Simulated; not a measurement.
# Timings for InAlSiNH5: HF and r²SCAN

InAlSiNH5 has 9 atoms, and is taken here as neutral and with spin multiplicity 1. A run at the r²SCAN-D4/def2-SVP level (101 basis functions) finished in 2.4 s, on 2 threads of an AMD EPYC 7R43 (Zen 3). Every run below took under ten seconds.

Neighbour distances include: In–N 2.26 Å, Al–Si 2.42 Å, Si–N 1.93 Å, Al–N 1.87 Å. Single points, computed with an electronic-structure code. Each one ran with 2 threads of an AMD EPYC 7R43 (Zen 3).

| Method | Basis | Energy (hartree) | HOMO–LUMO gap (eV) | Wall time | Notes |
| --- | --- | --- | --- | --- | --- |
| r²SCAN-D4 | def2-SVP (101 functions) | −779.61875 | 3.02 | 2.4 s | no search from other starts; core potential |
| HF | STO-3G (55 functions) | −6264.12564 | – | 0.73 s |  |

No cost ratio is given, since the runs differ in settings.

The r²SCAN-D4/def2-SVP run was launched with `dft run input.yaml --threads 2 --pin off --max-ram 4350MiB --events-out events.jsonl --progress --plain --runs-dir runs`.

Times are wall-clock times, each measured once on a shared host, where other jobs can slow it. The times of the program are those of a development build of December 2026. Unless noted, its times include a search for a lower state from other starts. The results hold for the settings shown, and need not be converged.
